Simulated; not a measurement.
# Li2Br at 2 levels of theory: results, times and hardware

Li2Br has 3 atoms, and is taken here as neutral and with spin multiplicity 2. A run at the PBE0-D4/def2-SVPD level (65 basis functions) took 5.3 s, on 1 thread of an Intel Xeon 6975P-C (Granite Rapids). Every run below took under ten seconds.

Neighbour distances: Li–Br 2.65 to 2.96 Å. Single points with forces, computed with an electronic-structure code. Settings: unrestricted.
- PBE-D4 (def2-TZVPD, 91 functions): 6.4 s on 1 thread of an Arm Neoverse V2; energy −2588.81451 hartree, dipole 2.41 D
- PBE0-D4 (def2-SVPD, 65 functions): 5.3 s on 1 thread of an Intel Xeon 6975P-C (Granite Rapids); energy −2588.59325 hartree, dipole 2.31 D

No ratio is drawn from the two times, since the runs differ in hardware and settings.

The PBE0-D4/def2-SVPD run was launched with `dft run input.yaml --threads 1 --pin off --max-ram 2560MiB --backend cpu --events-out ev --progress --plain --runs-dir out`.

Each time is the wall time of a single run on a host shared with other jobs, which makes it rough. The program was a development build of December 2026, and later builds may differ in speed. Unless noted, its times include a search for a lower state from other starts. The results hold for the settings shown, and need not be converged.
